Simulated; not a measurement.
# Timings for Al2S2: PBE, CCSD(T) and more

Al2S2 has 4 atoms, and is taken here with a charge of +1 and with spin multiplicity 2. A run at the CCSD(T)/def2-TZVPP level (168 basis functions) needed 27 s, on 2 threads of an Arm Neoverse V2, building on an earlier run.

Neighbour distances: Al–S 2.00 to 2.29 Å. Single points, run with an electronic-structure code. Settings: unrestricted; no search from other starts; started from an earlier run. Each run used 2 threads of an Arm Neoverse V2.
- PBE-D4 (def2-TZVP, 148 functions): 13 s; energy −1280.46960 hartree
- r²SCAN-D4 (def2-TZVP, 148 functions): 18 s; energy −1280.95729 hartree
- PBE0-D4 (def2-TZVP, 148 functions): 13 s; energy −1280.56129 hartree
- CCSD(T) (def2-TZVPP, 168 functions; 20 frozen orbitals): 27 s; energy −1279.23721 hartree, correlation energy −0.47592 hartree

No ratio to PBE-D4/def2-TZVP is drawn for r²SCAN-D4/def2-TZVP, PBE0-D4/def2-TZVP or CCSD(T)/def2-TZVPP, because of different settings or a start from an earlier run.

The CCSD(T)/def2-TZVPP run was launched with `dft run in.yaml --threads 2 --pin off --events-out ev --progress --plain --max-ram 4352MiB`.

Each time is the wall time of a single run on a host shared with other jobs, which makes it rough. The program was a development build of December 2026, and later builds may differ in speed. The results hold for the settings shown, and need not be converged.
